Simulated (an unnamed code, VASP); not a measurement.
# PtHg2Sb2: results and run times by method

The system is a crystal of composition PtHg2Sb2. A relaxation of cell and atoms at the r²SCAN+rVV10 level (5 atoms, 8×8×8 k mesh) took 9.0 min in the unnamed code, on 2 threads of an AMD EPYC (Zen 3).

Starting cell: 5 atoms, space group Immm, edges of 6.360 Å, angles of 152.3°, 96.6° and 90°, 23.21 Å³ per atom. Relaxation of cell and atoms, computed with the unnamed code. Settings: plane waves to 500 eV with PAW; an 8×8×8 k mesh; no spin polarisation. r²SCAN+rVV10 took 9.0 min on 2 threads of an AMD EPYC (Zen 3). Result: relaxed volume 23.84 Å³/atom, no gap.

The cell is the same as at the start above. Single point with forces, stress and fields on a grid, computed with VASP 6.6.1. Settings: plane waves to 500 eV with PAW (Hg, Pt, Sb); a 6×6×6 k mesh; no spin polarisation. PBEsol result: no gap, pressure 0.2 GPa, largest force 0.031 eV/Å.

The r²SCAN+rVV10 run was launched with `dft run input.yaml --threads 2 --pin off --max-ram 2211MiB --backend cpu --events-out ev --progress --plain --runs-dir out`.

Times are wall-clock times, each measured once on a host shared with other jobs, which makes it rough. The unnamed code was a development build of December 2026, and later builds may differ in speed. The results hold for the settings shown, and need not be converged.
